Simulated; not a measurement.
What PBE and PBE0 cost for OsHO4

OsHO4 (SMILES [O]=[Os](=[O])(=[O])=[OH+]) has 6 atoms, and is taken here with a charge of +1 and with spin multiplicity 1. A run at the PBE0-D4/def2-SVP level (93 basis functions) needed 0.64 s, on 4 threads of an Intel Xeon 6975P-C (Granite Rapids). Every run below took under ten seconds.

Neighbour distances: Os–O 1.66 to 1.80 Å, O–H 0.97 Å. Single points, run with an electronic-structure code. Settings: core potential. Each run used 4 threads of an Intel Xeon 6975P-C (Granite Rapids).

Method     Basis                    Energy (hartree)  Wall time  Notes
LDA        def2-TZVPP               −389.82896        0.86 s
PBE-D4     def2-TZVPP               −391.82622        0.91 s
r²SCAN-D4  def2-TZVPP               −391.95839        1.9 s
B3LYP-D4   def2-TZVPP               −392.04190        1.4 s
PBE0-D4    def2-SVP (93 functions)  −391.26678        0.64 s
ωB97M-V    def2-TZVPP               −391.80529        3.4 s
B2PLYP     def2-TZVPP               −391.74011        4.8 s      4 frozen orbitals

At the same numerical settings on the same kind of machine, ωB97M-V/def2-TZVPP took about 1.7 times as long as r²SCAN-D4/def2-TZVPP, and B2PLYP/def2-TZVPP about 2.5 times. No ratio to r²SCAN-D4/def2-TZVPP is drawn for PBE0-D4/def2-SVP, since the runs differ in settings.

The PBE0-D4/def2-SVP run was launched with:
    dft run input.yaml --threads 4 --pin off --max-ram 10240MiB --backend cpu --events-out ev --progress --plain --runs-dir out

Each time is the wall time of a single run on a host shared with other jobs, which makes it rough. The times of the program are those of a development build of December 2026. Unless noted, its times include a search for a lower state from other starts. The results hold for the settings shown, and need not be converged.
